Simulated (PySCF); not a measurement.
Timings for C4H8O3Si: revPBE and PBE0

C4H8O3Si (SMILES CC(=O)C(=O)C[SiH2]O) has 16 atoms, and is taken here as neutral and with spin multiplicity 1. A TDDFT calculation at the PBE0/def2-SVPD level (237 basis functions) took 76 s in PySCF, on 1 thread of an Arm Neoverse N1. Every run below took under five minutes.

Neighbour distances include: Si–O 1.61 Å, Si–C 1.95 Å, C–O 1.21 Å, C–C 1.47 to 1.53 Å. TDDFT calculations with polarisability, computed with PySCF 2.14.0 (with in-house routines). Settings: def2-SVPD (237 functions); density fitting. Hardware for each run: 1 thread of an Arm Neoverse N1.

Method  Lowest singlet excitation (eV)  HOMO–LUMO gap (eV)  Wall time  Notes
revPBE  2.62                            2.41                83 s       6 singlets
PBE0    3.05                            4.99                76 s       6 singlets and 2 triplets

No cost ratio is given, since the runs differ in settings.

Each time is the wall time of a single run on a shared host, where other jobs can slow it. The results hold for the settings shown, and need not be converged.
